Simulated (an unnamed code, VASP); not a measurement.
Timings for Ga15AlAs15: PBE, HSE06 and more

The system is a supercell of composition Ga15AlAs15 with a charge of +3 per cell. A run at the HSE06 level (31 atoms, 1×1×1 shifted k mesh) finished in 53 min in VASP, with 1 MPI rank on an Intel Xeon Platinum 8259CL (Cascade Lake).

Cell: 31 atoms, edges of 9.812 Å, angles of 109.5°, 23.46 Å³ per atom. Single points with forces, computed with the unnamed code. Settings: no spin polarisation. Each run used one NVIDIA H100 GPU and 2 threads of an AMD EPYC 7R13 (Zen 3).

Method  Basis                         k mesh         Gap (eV)  Largest force (eV/Å)
LDA     PAW (an earlier set), 420 eV  1×1×1 shifted  0.79      0.188
PBE     PAW (an earlier set), 420 eV  2×2×2 shifted  0.87      0.102
r²SCAN  PAW (an earlier set), 500 eV  1×1×1 shifted  1.09      0.213

No ratio to PBE is drawn for r²SCAN, since the runs differ in settings.

The cell is the same as above. Single points with forces and stress, run with VASP 6.6.1. Settings: plane waves to 400 eV with PAW (Al, As, Ga_d); no spin polarisation.

Method  k mesh         Largest force (eV/Å)  Wall time  Hardware                                               Notes
PBE     2×2×2 shifted  0.095                 12 min     1 MPI rank, Intel Xeon
HSE06   1×1×1 shifted  0.223                 53 min     1 MPI rank, Intel Xeon Platinum 8259CL (Cascade Lake)  PRECFOCK = Fast

No ratio is drawn from the two times, since the runs differ in hardware and settings. The time of HSE06 includes a first step with PBE, which took 6.3 min.

Each step of the HSE06 run was launched with:
    mpirun -np 1 vasp_std > vasp.out

Times are wall-clock times, each measured once on a shared host, where other jobs can slow it. The unnamed code was a development build of December 2026. Gaps lie between the cell's highest filled and lowest empty level on the k mesh. The 1×1×1 mesh is coarse, and a denser one would cost more. Results belong to these settings; their convergence is not shown here.
